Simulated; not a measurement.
# What PBE and r²SCAN cost for C7NO16

The system is a supercell of composition C7NO16 with a charge of +1 per cell. A run at the r²SCAN level (24 atoms, 3×3×3 k mesh) finished in 4.7 min, on 1 thread of an Arm Neoverse V1.

Starting cell: 24 atoms, edges of 6.735, 12.331 and 11.622 Å, angles of 32.5°, 79.6° and 68°, 19.27 Å³ per atom. Relaxation of the atoms, computed with an electronic-structure code. Further output: populations and field gradients. Settings: plane waves to 420 eV with PAW; a 3×3×3 k mesh; no spin polarisation. PBE took 33 min on 1 thread of an Arm Neoverse V1. Result: gap 2.41 eV.

Cell: 24 atoms, edges of 6.735, 12.331 and 11.622 Å, angles of 32.5°, 79.6° and 68°, 19.27 Å³ per atom. Its atoms' positions may differ from those above. Single point with forces, stress, populations and field gradients, run with an electronic-structure code. Settings: plane waves to 500 eV with PAW; a 3×3×3 k mesh; no spin polarisation. r²SCAN took 4.7 min on 1 thread of an Arm Neoverse V1. Result: gap 2.91 eV, largest force 1.133 eV/Å.

The forces show that the atoms are well away from equilibrium.

The r²SCAN run was launched with `dft run input.yaml --threads 1 --pin off --max-ram 3072MiB --backend cpu --events-out ev --progress --plain --runs-dir out`.

Each time is the wall time of a single run on a host shared with other jobs, which makes it rough. The program was a development build of December 2026, and later builds may differ in speed. Gaps lie between the cell's highest filled and lowest empty level on the k mesh. Results belong to these settings; their convergence is not shown here.
